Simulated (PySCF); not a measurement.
# What BP86 and PBE0 cost for C6H11NSi

C6H11NSi (SMILES N#CC1CCCC[SiH2]1) has 19 atoms, and is taken here as neutral and with spin multiplicity 1. An NMR calculation at the PBE0/6-31G* level (138 basis functions) finished in 13 s in PySCF, on 1 thread of an Intel Xeon 6975P-C (Granite Rapids). Every run below took under a minute.

Neighbour distances include: Si–C 1.90 to 1.92 Å, C–N 1.15 Å, C–C 1.43 to 1.53 Å, Si–H 1.46 to 1.47 Å. NMR calculations, run with PySCF 2.14.0 (with in-house routines). Settings: density fitting. Each one ran with 1 thread of an Intel Xeon 6975P-C (Granite Rapids).

| Method | Basis | Mean C shielding (ppm) | Mean H shielding (ppm) | HOMO–LUMO gap (eV) | Wall time |
| --- | --- | --- | --- | --- | --- |
| BP86 | pcSseg-1 (198 functions) | 140.8 | 29.60 | 6.71 | 30 s |
| PBE0 | 6-31G* (138 functions) | 160.0 | 30.24 | 8.85 | 13 s |

No cost ratio is given, since the runs differ in settings.

Times are wall-clock times, each measured once on a host shared with other jobs, which makes it rough. Results belong to these settings; their convergence is not shown here.
